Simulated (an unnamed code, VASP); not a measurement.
Ge2P4Te: results and run times by method

The system is a crystal of composition Ge2P4Te. A relaxation of cell and atoms at the r²SCAN+rVV10 level (7 atoms, 6×6×6 k mesh) took 3.5 min in the unnamed code, on 4 threads of an Arm Neoverse V1.

Starting cell: 7 atoms, space group I-4, edges of 6.296 Å, angles of 131.3°, 131.3° and 71.3°, 19.69 Å³ per atom. Relaxation of cell and atoms, run with the unnamed code. Further output: fields on a grid. Settings: plane waves to 500 eV with PAW; a 6×6×6 k mesh; no spin polarisation. r²SCAN+rVV10 took 3.5 min on 4 threads of an Arm Neoverse V1. Result: relaxed volume 22.99 Å³/atom, no gap.

The cell is the same as at the start above. Single point with forces and stress, computed with VASP 6.6.1. Settings: plane waves to 500 eV with PAW (Ge_d, P, Te); a 6×6×6 k mesh; no spin polarisation. PBEsol with 1 MPI rank on an Intel Xeon. Result: no gap, pressure 0.0 GPa, largest force 0.008 eV/Å.

The r²SCAN+rVV10 run was launched with:
    dft run input.yaml --threads 4 --pin off --max-ram 4608MiB --backend cpu --events-out ev --progress --plain --runs-dir out

Times are wall-clock times, each measured once on a host shared with other jobs, which makes it rough. The unnamed code was a development build of December 2026, and later builds may differ in speed. The results hold for the settings shown, and need not be converged.
